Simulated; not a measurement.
# AsH2O at 2 levels of theory: results, times and hardware

AsH2O has 4 atoms, and is taken here as neutral and with spin multiplicity 2. A geometry optimisation at the PBE0/def2-TZVP level (91 basis functions) needed 28 s, on 1 thread of an Arm Neoverse N1. Every run below took under a minute.

Neighbour distances at the start: As–O 1.79 Å, As–H 1.50 to 1.52 Å. Geometry optimisation, run with an electronic-structure code. Settings: def2-SVP (56 functions); unrestricted. B3LYP took 29 s on 1 thread of an Intel Xeon Platinum 8488C (Sapphire Rapids). Result: energy −2311.92945 hartree, dipole 2.69 D.

Neighbour distances at the start: As–O 1.62 Å, As–H 1.46 Å. Geometry optimisation, run with an electronic-structure code. Settings: def2-TZVP (91 functions); unrestricted. PBE0 took 28 s on 1 thread of an Arm Neoverse N1. Result: energy −2311.88344 hartree, dipole 3.69 D.

The PBE0/def2-TZVP run was launched with `dft run in.yaml --threads 1 --pin off --events-out ev --progress --plain --max-ram 2176MiB`.

Times are wall-clock times, each measured once on a shared host, where other jobs can slow it. The program was a development build of December 2026, and later builds may differ in speed. Unless noted, its times include a search for a lower state from other starts. Results belong to these settings; their convergence is not shown here.
